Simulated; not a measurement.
# C4H11AlGe: results and run times by method

C4H11AlGe (SMILES C=C[CH]([GeH3])[AlH][CH3]) has 17 atoms, and is taken here as neutral and with spin multiplicity 1. A run at the r²SCAN-D4/def2-SVP level (161 basis functions) took 8.1 s, on 2 threads of an Intel Xeon at 2.5 GHz (Skylake/Cascade Lake). Every run below took under ten seconds.

Neighbour distances include: Ge–C 1.99 Å, Al–C 1.98 to 2.01 Å, C–C 1.33 to 1.48 Å, Ge–H 1.50 to 1.51 Å. Single points, run with an electronic-structure code. Each one ran with 2 threads of an Intel Xeon at 2.5 GHz (Skylake/Cascade Lake).

| Method | Basis | Energy (hartree) | HOMO–LUMO gap (eV) | Wall time | Notes |
| --- | --- | --- | --- | --- | --- |
| r²SCAN-D4 | def2-SVP (161 functions) | −2477.85243 | 3.89 | 8.1 s | no search from other starts |
| HF | STO-3G (58 functions) | −2446.79448 | – | 1.5 s |  |

No ratio is drawn from the two times, since the runs differ in settings.

The r²SCAN-D4/def2-SVP run was launched with `dft run input.yaml --threads 2 --pin off --max-ram 5220MiB --events-out events.jsonl --progress --plain --runs-dir runs`.

Each time is the wall time of a single run on a host shared with other jobs, which makes it rough. The program was a development build of December 2026, and later builds may differ in speed. Unless noted, its times include a search for a lower state from other starts. Results belong to these settings; their convergence is not shown here.
